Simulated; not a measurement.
Timings for B2H3OF: PBE, CCSD(T) and more

B2H3OF has 7 atoms, and is taken here as neutral and with spin multiplicity 1. A run at the CCSD(T)/def2-TZVPP level (166 basis functions) took 29 s, on 2 threads of an Arm Neoverse V2. Every run below took under a minute.

Neighbour distances include: B–F 1.35 Å, B–O 1.62 Å, B–B 1.52 Å, O–H 0.97 Å. Single points, computed with an electronic-structure code. Settings: def2-TZVPP (166 functions). Each one ran with 2 threads of an Arm Neoverse V2.

Method     Energy (hartree)  Correlation energy (hartree)  HOMO–LUMO gap (eV)  Wall time  Notes
PBE-D4     −226.33042        –                             –                   1.2 s
r²SCAN-D4  −226.47268        –                             –                   2.5 s
B3LYP-D4   −226.60735        –                             –                   1.6 s
PBE0-D4    −226.34063        –                             2.76                1.6 s
ωB97M-V    −226.51517        –                             –                   5.5 s
CCSD(T)    −226.17353        −0.73875                      –                   29 s       4 frozen orbitals

At the same numerical settings on the same kind of machine, r²SCAN-D4 took about 2.1 times as long as PBE-D4, ωB97M-V about 4.6 times and CCSD(T) about 24 times.

The CCSD(T) run was launched with:
    dft run in.yaml --threads 2 --pin off --events-out ev --progress --plain --max-ram 4352MiB

Times are wall-clock times, each measured once on a shared host, where other jobs can slow it. The times of the program are those of a development build of December 2026. Unless noted, its times include a search for a lower state from other starts. The results hold for the settings shown, and need not be converged.
